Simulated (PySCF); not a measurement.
# C2H3F2GeN: results and run times by method

C2H3F2GeN (SMILES C#[C][Ge]([NH2])([F])[F]) has 9 atoms, and is taken here as neutral and with spin multiplicity 1. An NMR calculation at the B3LYP/pcSseg-2 level (285 basis functions) needed 37 s in PySCF, on 1 thread of an Arm Neoverse V2.

Neighbour distances include: Ge–F 1.72 to 1.73 Å, Ge–N 1.79 Å, Ge–C 1.88 Å, C–C 1.21 Å. NMR calculations, run with PySCF 2.14.0 (with in-house routines). Settings: pcSseg-2 (285 functions); density fitting. Hardware for each run: 1 thread of an Arm Neoverse V2.

| Method | Mean C shielding (ppm) | Mean H shielding (ppm) | HOMO–LUMO gap (eV) | Wall time |
| --- | --- | --- | --- | --- |
| KT3 | 101.8 | 29.81 | 5.47 | 46 s |
| PBE | 90.4 | 29.69 | 5.33 | 44 s |
| B3LYP | 89.5 | 29.86 | 7.30 | 37 s |
| B97-2 | 94.9 | 29.85 | 7.47 | 37 s |
| PBE0 | 92.3 | 29.73 | 7.79 | 38 s |

With matching settings and hardware, PBE0 took about 0.84 times as long as PBE. A ratio under one can come from fewer iterations or a quieter host.

Times are wall-clock times, each measured once on a host shared with other jobs, which makes it rough. Results belong to these settings; their convergence is not shown here.
